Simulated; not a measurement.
# As4S: results and run times by method

As4S has 5 atoms, and is taken here as neutral and with spin multiplicity 1. A run at the CCSD(T)/def2-SVP level (146 basis functions) needed 37 s, on 4 threads of an Arm Neoverse V2, building on an earlier run. Every run below took under a minute.

Neighbour distances: As–As 2.31 to 2.36 Å, As–S 2.22 Å. Single points, computed with an electronic-structure code. Settings: no search from other starts; started from an earlier run. Hardware for each run: 4 threads of an Arm Neoverse V2.

| Method | Basis | Energy (hartree) | Correlation energy (hartree) | HOMO–LUMO gap (eV) | Dipole (D) | Wall time | Notes |
| --- | --- | --- | --- | --- | --- | --- | --- |
| LDA | def2-TZVP (229 functions) | −9327.36506 | – | 2.29 | – | 2.1 s |  |
| PBE-D4 | def2-TZVP (229 functions) | −9340.35195 | – | 2.29 | 0.03 | 4.6 s | also forces |
| r²SCAN-D4 | def2-TZVP (229 functions) | −9341.77422 | – | 2.47 | – | 11 s |  |
| PBE0-D4 | def2-TZVP (229 functions) | −9340.61491 | – | 3.62 | – | 13 s |  |
| PBE-QIDH | def2-TZVP (229 functions) | −9339.21889 | – | – | – | 14 s | 41 frozen orbitals |
| CCSD(T) | def2-SVP (146 functions) | −9334.24994 | −1.09101 | – | – | 37 s | 41 frozen orbitals |

No ratio to PBE-D4/def2-TZVP is drawn for the higher levels, since the runs differ in settings.

The CCSD(T)/def2-SVP run was launched with `dft run in.yaml --threads 4 --pin off --events-out ev --progress --plain --max-ram 4787MiB`.

Each time is the wall time of a single run on a host shared with other jobs, which makes it rough. The program was a development build of December 2026, and later builds may differ in speed. The results hold for the settings shown, and need not be converged.
